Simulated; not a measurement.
# The cost of calculations on CH4BSi

CH4BSi (SMILES B1[CH][SiH2]1) has 7 atoms, and is taken here as neutral and with spin multiplicity 2. A run at the CCSD(T)/def2-TZVPP level (160 basis functions) needed 43 s, on 2 threads of an Intel Xeon Platinum 8488C (Sapphire Rapids). Every run below took under a minute.

Neighbour distances include: Si–C 1.82 Å, B–Si 2.18 Å, B–C 1.38 Å, Si–H 1.48 Å. Single points, run with an electronic-structure code. Settings: def2-TZVPP (160 functions); unrestricted. Each run used 2 threads of an Intel Xeon Platinum 8488C (Sapphire Rapids).
- PBE-D4: 3.0 s; energy −354.53238 hartree
- r²SCAN-D4: 4.1 s; energy −354.71197 hartree
- B3LYP-D4: 3.1 s; energy −354.81341 hartree
- PBE0-D4: 3.5 s; energy −354.57121 hartree
- ωB97M-V: 7.5 s; energy −354.71439 hartree
- CCSD(T) (7 frozen orbitals): 43 s; energy −354.16505 hartree, correlation energy −0.42306 hartree

No ratio to PBE-D4 is drawn for the higher levels, because of different settings or searches for a lower state.

The CCSD(T) run was launched with `dft run in.yaml --threads 2 --pin off --events-out ev --progress --plain --max-ram 4352MiB`.

Each time is the wall time of a single run on a host shared with other jobs, which makes it rough. The program was a development build of December 2026, and later builds may differ in speed. Unless noted, its times include a search for a lower state from other starts. Results belong to these settings; their convergence is not shown here.
